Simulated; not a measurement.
# Timings for CH7FOSi3: r²SCAN, CCSD(T) and more

CH7FOSi3 (SMILES O=C[SiH2][SiH](F)[SiH3]) has 13 atoms, and is taken here as neutral and with spin multiplicity 1. A run at the CCSD(T)/def2-SVP level (131 basis functions) finished in 20 s, on 2 threads of an Intel Xeon Platinum 8259CL (Cascade Lake). Every run below took under a minute.

Neighbour distances include: Si–Si 2.36 Å, Si–F 1.64 Å, Si–C 1.95 Å, C–O 1.21 Å. Single points, run with an electronic-structure code. Hardware for each run: 2 threads of an Intel Xeon Platinum 8259CL (Cascade Lake).

| Method | Basis | Energy (hartree) | Correlation energy (hartree) | Wall time | Notes |
| --- | --- | --- | --- | --- | --- |
| MP2 | def2-TZVPP (317 functions) | −1084.19870 | −1.00061 | 14 s | 18 frozen orbitals |
| CCSD(T) | def2-SVP (131 functions) | −1083.49824 | −0.87893 | 20 s | 18 frozen orbitals |

No ratio is drawn from the two times, since the runs differ in settings.

Another geometry was used too. Neighbour distances include: Si–Si 2.32 Å, Si–F 1.63 Å, Si–C 1.92 Å, C–O 1.21 Å. Single point, run with an electronic-structure code. Settings: def2-SVP (131 functions); no search from other starts. r²SCAN-D4 took 2.7 s on 2 threads of an Intel Xeon Platinum 8259CL (Cascade Lake). Result: energy −1085.24824 hartree, HOMO–LUMO gap 3.34 eV.

The CCSD(T)/def2-SVP run was launched with `dft run input.yaml --threads 2 --pin off --max-ram 5220MiB --events-out events.jsonl --progress --plain --runs-dir runs`.

Each time is the wall time of a single run on a host shared with other jobs, which makes it rough. The times of the program are those of a development build of December 2026. Unless noted, its times include a search for a lower state from other starts. The results hold for the settings shown, and need not be converged.
